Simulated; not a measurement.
# C56H44: results and run times by method

C56H44 has 100 atoms, and is taken here with a charge of +1 and with spin multiplicity 2. A run at the PBE0-D4/def2-SVP level (1004 basis functions) took 18 s, on one NVIDIA H100 GPU and 4 threads of an AMD EPYC 7R13 (Zen 3).

Neighbour distances: C–C 1.35 to 1.46 Å, C–H 1.09 to 1.10 Å. Single points, run with an electronic-structure code. Settings: def2-SVP (1004 functions); unrestricted; no search from other starts; density fitting. Hardware for each run: one NVIDIA H100 GPU and 4 threads of an AMD EPYC 7R13 (Zen 3).
- PBE-D4 (started from an earlier run): 11 s; energy −2156.03511 hartree
- PBE0-D4: 18 s; energy −2156.21789 hartree

No cost ratio is given, since the runs differ in settings.

The PBE0-D4 run was launched with `dft run in.yaml --threads 4 --pin off --events-out ev --progress --plain --max-ram 46080MiB --backend cuda --devices 0, --max-vram 37GiB`.

Times are wall-clock times, each measured once on a shared host, where other jobs can slow it. Other jobs may have used the GPU too. The program was a development build of December 2026, and later builds may differ in speed. The results hold for the settings shown, and need not be converged.
